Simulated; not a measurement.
# TiSn3O8: results and run times by method

The system is a crystal of composition TiSn3O8. A run at the r²SCAN level (12 atoms, 6×6×6 k mesh) took 67 s, on 4 threads of an Arm Neoverse V2.

Cell: 12 atoms, space group Immm, edges of 5.741 Å, angles of 112.8°, 107.9° and 107.8°, 12.11 Å³ per atom. Single points with forces, stress, bands on a path, DOS and populations, computed with an electronic-structure code. Settings: a 6×6×6 k mesh; no spin polarisation. Each run used 4 threads of an Arm Neoverse V2.
- PBE (plane waves to 420 eV with PAW): 39 s; gap 1.72 eV, pressure 0.0 GPa, largest force 0.004 eV/Å
- r²SCAN (plane waves to 500 eV with PAW; also fields on a grid): 67 s; gap 2.31 eV, pressure −7.1 GPa, largest force 0.239 eV/Å

No ratio is drawn from the two times, since the runs differ in settings.

Starting cell: 12 atoms, space group Immm, edges of 5.668 Å, angles of 107.9°, 107.9° and 112.7°, 11.65 Å³ per atom. Relaxation of cell and atoms, computed with an electronic-structure code. Settings: plane waves to 500 eV with PAW; a 6×6×6 k mesh; no spin polarisation. r²SCAN took 1.8 min on 2 threads of an Intel Xeon Platinum 8488C (Sapphire Rapids). Result: relaxed volume 11.68 Å³/atom, gap 2.47 eV.

The r²SCAN (single point) run was launched with `dft run input.yaml --threads 4 --pin off --max-ram 8192MiB --backend cpu --events-out ev --progress --plain --runs-dir out`.

Times are wall-clock times, each measured once on a host shared with other jobs, which makes it rough. The program was a development build of December 2026, and later builds may differ in speed. Gaps are read on the k mesh, which can miss the band edges. The results hold for the settings shown, and need not be converged.
